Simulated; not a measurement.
# Timings for C7H7Br: r²SCAN, CCSD(T) and more

C7H7Br (SMILES C=C1C=CC(C)=C1Br) has 15 atoms, and is taken here as neutral and with spin multiplicity 1. A run at the CCSD(T)/def2-SVP level (165 basis functions) finished in 93 s, on 4 threads of an Arm Neoverse V1.

Neighbour distances: C–Br 1.87 Å, C–C 1.34 to 1.48 Å, C–H 1.09 to 1.10 Å. Single points, run with an electronic-structure code. Each one ran with 4 threads of an Arm Neoverse V1.

| Method | Basis | Energy (hartree) | Correlation energy (hartree) | Wall time | Notes |
| --- | --- | --- | --- | --- | --- |
| MP2 | def2-TZVPP (363 functions) | −2843.00962 | −1.39650 | 17 s | 16 frozen orbitals |
| CCSD(T) | def2-SVP (165 functions) | −2842.25804 | −1.25377 | 93 s | 16 frozen orbitals |

No ratio is drawn from the two times, since the runs differ in settings.

Another geometry was used too. Neighbour distances: C–Br 1.88 Å, C–C 1.33 to 1.48 Å, C–H 1.07 to 1.09 Å. Single point, computed with an electronic-structure code. Settings: def2-SVP (165 functions); no search from other starts. r²SCAN-D4 took 3.3 s on 4 threads of an Arm Neoverse V1. Result: energy −2844.38949 hartree.

The CCSD(T)/def2-SVP run was launched with `dft run input.yaml --threads 4 --pin off --max-ram 7830MiB --events-out events.jsonl --progress --plain --runs-dir runs`.

Times are wall-clock times, each measured once on a shared host, where other jobs can slow it. The program was a development build of December 2026, and later builds may differ in speed. Unless noted, its times include a search for a lower state from other starts. The results hold for the settings shown, and need not be converged.
